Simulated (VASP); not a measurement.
# How long does r²SCAN take for CeCoGe3?

The system is a crystal of composition CeCoGe3. A run at the r²SCAN level (5 atoms, 6×6×6 k mesh) finished in 36 min in VASP, with 1 MPI rank on an AMD EPYC 7R13 (Zen 3).

Cell: 5 atoms, space group I4mm, edges of 5.805 Å, angles of 136.1°, 136.1° and 63.9°, 18.57 Å³ per atom. Single point with forces, stress, populations and fields on a grid, computed with VASP 6.6.1. Settings: plane waves to 600 eV with PAW (Ce, Co, Ge_d); a 7×7×7 k mesh; spin-polarised. revPBE took 9.9 min with 1 MPI rank on an Intel Xeon Platinum 8559C (Emerald Rapids). Result: no gap, pressure 0.1 GPa, net moment 0.39 μB.

Another cell: 5 atoms, space group I4mm, edges of 5.742 Å, angles of 136.2°, 136.2° and 63.7°, 17.92 Å³ per atom. Single point with forces, stress and populations, computed with VASP 6.6.1. Settings: plane waves to 520 eV with PAW (Ce, Co, Ge_d); a 6×6×6 k mesh; no spin polarisation. r²SCAN took 36 min with 1 MPI rank on an AMD EPYC 7R13 (Zen 3). Result: no gap, pressure −0.9 GPa, largest force 0.731 eV/Å.

The forces show that the atoms are well away from equilibrium. The time of r²SCAN includes a first step with PBE, which took 6.4 min.

Each step of the r²SCAN run was launched with `mpirun -np 1 vasp_std > vasp.out`.

Times are wall-clock times, each measured once on a host shared with other jobs, which makes it rough. Some runs may not have reached the lowest state. Results belong to these settings; their convergence is not shown here.
